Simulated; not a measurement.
How long does r²SCAN take for C4H6N2OS2?

C4H6N2OS2 (SMILES SCCSc1ncon1) has 15 atoms, and is taken here as neutral and with spin multiplicity 1. A run at the r²SCAN-D4/def2-SVP level (164 basis functions) needed 4.2 s, on 4 threads of an Arm Neoverse V1.

Neighbour distances include: C–S 1.72 to 1.83 Å, N–O 1.36 Å, C–O 1.32 Å, C–N 1.29 to 1.37 Å. Single points, run with an electronic-structure code. Each run used 4 threads of an Arm Neoverse V1.

Method     Basis                     Energy (hartree)  Wall time  Notes
r²SCAN-D4  def2-SVP (164 functions)  −1136.35706       4.2 s      no search from other starts
HF         STO-3G (59 functions)     −1120.76823       0.34 s

No cost ratio is given, since the runs differ in settings.

The r²SCAN-D4/def2-SVP run was launched with:
    dft run input.yaml --threads 4 --pin off --max-ram 7830MiB --events-out events.jsonl --progress --plain --runs-dir runs

Times are wall-clock times, each measured once on a host shared with other jobs, which makes it rough. The times of the program are those of a development build of December 2026. Unless noted, its times include a search for a lower state from other starts. Results belong to these settings; their convergence is not shown here.
